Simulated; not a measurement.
The cost of calculations on CH2FO

CH2FO (SMILES C=[O+]F) has 5 atoms, and is taken here with a charge of +1 and with spin multiplicity 1. A run at the CCSD(T)/def2-QZVPP level (228 basis functions) needed 28 s, on 2 threads of an Arm Neoverse V2.

Neighbour distances: O–F 1.38 Å, C–O 1.24 Å, C–H 1.09 Å. Single points, computed with an electronic-structure code. Hardware for each run: 2 threads of an Arm Neoverse V2.

Method     Basis                       Energy (hartree)  Correlation energy (hartree)  Wall time  Notes
LDA        def2-TZVPP                  −212.43507        –                             0.39 s
PBE-D4     def2-TZVPP                  −213.75737        –                             0.62 s
r²SCAN-D4  def2-TZVPP                  −213.86753        –                             1.3 s
B3LYP-D4   def2-TZVPP                  −213.97008        –                             0.75 s
PBE0-D4    def2-SVP (52 functions)     −213.48230        –                             0.30 s
ωB97M-V    def2-TZVPP                  −213.90374        –                             2.2 s
B2PLYP     def2-TZVPP                  −213.83072        –                             1.2 s      3 frozen orbitals
CCSD(T)    def2-TZVPP                  −213.60649        −0.66894                      3.0 s      3 frozen orbitals
CCSD(T)    def2-QZVPP (228 functions)  −213.66412        −0.71694                      28 s       3 frozen orbitals

On like hardware and at like settings, ωB97M-V/def2-TZVPP took about 1.7 times as long as r²SCAN-D4/def2-TZVPP, B2PLYP/def2-TZVPP about as long and CCSD(T)/def2-TZVPP about 2.3 times. No ratio to r²SCAN-D4/def2-TZVPP is drawn for B3LYP-D4/def2-TZVPP, PBE0-D4/def2-SVP or CCSD(T)/def2-QZVPP, because of different settings or a very short run.

The CCSD(T)/def2-QZVPP run was launched with:
    dft run input.yaml --threads 2 --pin off --max-ram 5120MiB --backend cpu --events-out ev --progress --plain --runs-dir out

Times are wall-clock times, each measured once on a shared host, where other jobs can slow it. The program was a development build of December 2026, and later builds may differ in speed. Unless noted, its times include a search for a lower state from other starts. The results hold for the settings shown, and need not be converged.
